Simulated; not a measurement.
What PBE and RPA@PBE cost for B5N6

B5N6 has 11 atoms, and is taken here with a charge of −1 and with spin multiplicity 1. A run at the RPA@PBE/def2-SVPD level (220 basis functions) needed 11 s, on 4 threads of an Arm Neoverse V1, building on an earlier run. Every run below took under a minute.

Neighbour distances: N–N 1.24 Å, B–N 1.29 to 1.58 Å, B–B 1.71 Å. Single points, computed with an electronic-structure code. Settings: no search from other starts; started from an earlier run. Each run used 4 threads of an Arm Neoverse V1.

Method     Basis                       Energy (hartree)  Correlation energy (hartree)  HOMO–LUMO gap (eV)  Wall time  Notes
BLYP-D4    def2-TZVPD (407 functions)  −453.05525        –                             1.38                9.0 s
PBE-D4     def2-TZVPD (407 functions)  −452.58302        –                             1.34                11 s       also forces
r²SCAN-D4  def2-TZVPD (407 functions)  −452.87365        –                             1.66                16 s
HF         def2-TZVPD (407 functions)  −450.42586        –                             8.66                10 s
BHLYP-D4   def2-TZVPD (407 functions)  −452.88007        –                             5.61                20 s
PBE0-D4    def2-TZVPD (407 functions)  −452.58006        –                             3.51                15 s
MP2        def2-SVPD (220 functions)   −451.33129        −1.39053                      –                   6.0 s      11 frozen orbitals
RPA@PBE    def2-SVPD (220 functions)   −451.94373        −2.11880                      –                   11 s       11 frozen orbitals

No ratio to PBE-D4/def2-TZVPD is drawn for the higher levels, since the runs differ in settings.

The RPA@PBE/def2-SVPD run was launched with:
    dft run in.yaml --threads 4 --pin off --events-out ev --progress --plain --max-ram 4787MiB

Each time is the wall time of a single run on a host shared with other jobs, which makes it rough. The program was a development build of December 2026, and later builds may differ in speed. Results belong to these settings; their convergence is not shown here.
